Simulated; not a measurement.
Cl4: results and run times by method

Cl4 (SMILES ClCl.ClCl) has 4 atoms, and is taken here as neutral and with spin multiplicity 1. A run at the CCSD(T)/def2-TZVPPD level (204 basis functions) finished in 47 s, on 4 threads of an Arm Neoverse V2. Every run below took under a minute.

Neighbour distances: Cl–Cl 1.98 to 1.99 Å. No bond of normal length joins Cl2 and Cl2, which come within 3.25 Å. Single points, computed with an electronic-structure code. Hardware for each run: 4 threads of an Arm Neoverse V2.

Method     Basis                        Energy (hartree)  Correlation energy (hartree)  Wall time  Notes
PBE-D4     def2-TZVPPD (204 functions)  −1840.05205       –                             1.6 s
revPBE-D4  def2-TZVPPD (204 functions)  −1840.47021       –                             1.6 s
B97M-V     def2-TZVPPD (204 functions)  −1840.30296       –                             4.7 s
r²SCAN-D4  def2-TZVPPD (204 functions)  −1840.66280       –                             3.2 s
HF         STO-3G (36 functions)        −1818.22133       –                             0.10 s
B3LYP-D4   def2-TZVPPD (204 functions)  −1840.85393       –                             2.4 s
HSE06-D4   def2-TZVPPD (204 functions)  −1840.15630       –                             2.4 s
ωB97M-V    def2-TZVPPD (204 functions)  −1840.69924       –                             6.5 s
B2PLYP     def2-TZVPPD (204 functions)  −1840.26948       –                             3.9 s      20 frozen orbitals
MP2        def2-QZVPPD (316 functions)  −1838.86240       −0.84444                      7.5 s      20 frozen orbitals
CCSD(T)    def2-TZVPPD (204 functions)  −1838.83851       −0.87093                      47 s       20 frozen orbitals

On like hardware and at like settings, ωB97M-V/def2-TZVPPD took about 4.1 times as long as PBE-D4/def2-TZVPPD, B2PLYP/def2-TZVPPD about 2.4 times and CCSD(T)/def2-TZVPPD about 29 times. No ratio to PBE-D4/def2-TZVPPD is drawn for MP2/def2-QZVPPD, since the runs differ in settings.

The CCSD(T)/def2-TZVPPD run was launched with:
    dft run in.yaml --threads 4 --pin off --events-out ev --progress --plain --max-ram 9574MiB

Each time is the wall time of a single run on a host shared with other jobs, which makes it rough. The program was a development build of December 2026, and later builds may differ in speed. Unless noted, its times include a search for a lower state from other starts. The results hold for the settings shown, and need not be converged.
